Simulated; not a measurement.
# GdAlO3: results and run times by method

The system is a crystal of composition GdAlO3. A run at the r²SCAN level (10 atoms, 6×6×2 k mesh) took 51 s, on 1 thread of an Arm Neoverse V2.

Cell: 10 atoms, space group P6_3/mmc, edges of 3.541, 3.541 and 11.467 Å, angles of 90°, 90° and 120°, 12.45 Å³ per atom. Single points with forces, stress and populations, computed with an electronic-structure code. Settings: spin-polarised. Each one ran with 1 thread of an Arm Neoverse V2.
- PBE (plane waves to 420 eV with PAW; 6×6×1 mesh): 12 s; gap 3.01 eV, pressure 0.1 GPa, largest force 0.004 eV/Å, net moment 14.00 μB
- r²SCAN (plane waves to 500 eV with PAW; 6×6×2 mesh): 51 s; gap 3.69 eV, pressure −3.8 GPa, largest force 0.182 eV/Å, net moment 14.00 μB

No cost ratio is given, since the runs differ in settings.

The r²SCAN run was launched with `dft run input.yaml --threads 1 --pin off --max-ram 2560MiB --backend cpu --events-out ev --progress --plain --runs-dir out`.

Each time is the wall time of a single run on a shared host, where other jobs can slow it. The times of the program are those of a development build of December 2026. With spin, its times can include a search for a lower state. Gaps are read on the k mesh, which can miss the band edges. Some runs may not have reached the lowest state. Results belong to these settings; their convergence is not shown here.
